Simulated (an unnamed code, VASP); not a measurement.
# How long does r²SCAN take for Mg2BeS3?

The system is a crystal of composition Mg2BeS3. A relaxation of cell and atoms at the r²SCAN+rVV10 level (6 atoms, 12×12×4 k mesh) took 59 min in VASP, with 1 MPI rank on an Intel Xeon.

Starting cell: 6 atoms, space group P-3m1, edges of 3.516, 3.516 and 8.720 Å, angles of 90°, 90° and 120°, 15.56 Å³ per atom. Relaxation of cell and atoms, computed with VASP 6.6.1. Settings: plane waves to 660 eV with PAW (Be, Mg, S); a 12×12×4 k mesh; no spin polarisation. r²SCAN+rVV10 took 59 min with 1 MPI rank on an Intel Xeon. Result: relaxed volume 15.67 Å³/atom, gap 2.70 eV.

The time of r²SCAN+rVV10 includes a first relaxation with PBE, which took 5.7 min.

Starting cell: 6 atoms, space group P-3m1, edges of 3.771, 3.771 and 9.303 Å, angles of 90°, 90° and 120°, 19.09 Å³ per atom. Relaxation of cell and atoms, computed with the unnamed code. Settings: plane waves to 420 eV with PAW; a 6×6×2 k mesh; no spin polarisation; PBE. Result: relaxed volume 16.01 Å³/atom, gap 2.17 eV.

Each step of the r²SCAN+rVV10 run was launched with `mpirun -np 1 vasp_std > vasp.out`.

Times are wall-clock times, each measured once on a host shared with other jobs, which makes it rough. Gaps are read on the k mesh, which can miss the band edges. The results hold for the settings shown, and need not be converged.
